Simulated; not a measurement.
# Timings for GaNH4Cl2: r²SCAN and CAM-B3LYP

GaNH4Cl2 has 8 atoms, and is taken here as neutral and with spin multiplicity 1. A geometry optimisation at the CAM-B3LYP-D4/def2-SVP level (102 basis functions) finished in 21 s, on 4 threads of an Arm Neoverse V1. Every run below took under a minute.

Neighbour distances at the start: Ga–Cl 2.13 to 2.22 Å, Ga–H 1.54 Å, N–H 1.02 to 1.04 Å. No bond of normal length joins GaHCl2 and NH3, which come within 2.58 Å. Geometry optimisation, run with an electronic-structure code. Settings: def2-SVP (102 functions). CAM-B3LYP-D4 took 21 s on 4 threads of an Arm Neoverse V1. Result: energy −2902.10413 hartree, dipole 6.15 D.

Neighbour distances at the start: Ga–Cl 2.14 Å, Ga–H 1.56 Å, N–H 1.02 to 1.04 Å. No bond of normal length joins GaHCl2 and NH3, which come within 1.87 Å. Geometry optimisation, computed with an electronic-structure code. Settings: def2-SVP (102 functions). r²SCAN took 27 s on 4 threads of an Arm Neoverse V2. Result: energy −2901.89034 hartree, dipole 6.22 D.

The CAM-B3LYP-D4 run was launched with `dft run input.yaml --threads 4 --pin off --max-ram 5120MiB --backend cpu --events-out ev --progress --plain --runs-dir out`.

Times are wall-clock times, each measured once on a shared host, where other jobs can slow it. The times of the program are those of a development build of December 2026. Unless noted, its times include a search for a lower state from other starts. Results belong to these settings; their convergence is not shown here.
